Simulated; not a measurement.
# The cost of calculations on SnH3SeOF

SnH3SeOF (SMILES [OH2+][Sn-]([F])[SeH]) has 7 atoms, and is taken here as neutral and with spin multiplicity 1. A run at the CCSD(T)/def2-SVP level (101 basis functions) needed 44 s, on 1 thread of an Intel Xeon at 2.5 GHz (Skylake/Cascade Lake). Every run below took under a minute.

Neighbour distances include: Sn–Se 2.65 Å, Sn–F 2.02 Å, Sn–O 2.45 Å, Se–H 1.48 Å. Single points, computed with an electronic-structure code. Settings: core potential. Each run used 1 thread of an Intel Xeon at 2.5 GHz (Skylake/Cascade Lake).
- PBE0 (def2-TZVPD, 220 functions; also forces): 38 s; energy −2792.46019 hartree, HOMO–LUMO gap 5.18 eV, dipole 2.30 D
- MP2 (def2-TZVPP, 202 functions; 15 frozen orbitals): 21 s; energy −2790.52066 hartree, correlation energy −1.10026 hartree
- CCSD(T) (def2-SVP, 101 functions; 15 frozen orbitals): 44 s; energy −2789.65232 hartree, correlation energy −0.76309 hartree

No ratio to PBE0/def2-TZVPD is drawn for MP2/def2-TZVPP or CCSD(T)/def2-SVP, since the runs differ in settings.

The CCSD(T)/def2-SVP run was launched with `dft run input.yaml --threads 1 --pin off --max-ram 2610MiB --events-out events.jsonl --progress --plain --runs-dir runs`.

Each time is the wall time of a single run on a host shared with other jobs, which makes it rough. The program was a development build of December 2026, and later builds may differ in speed. Unless noted, its times include a search for a lower state from other starts. Results belong to these settings; their convergence is not shown here.
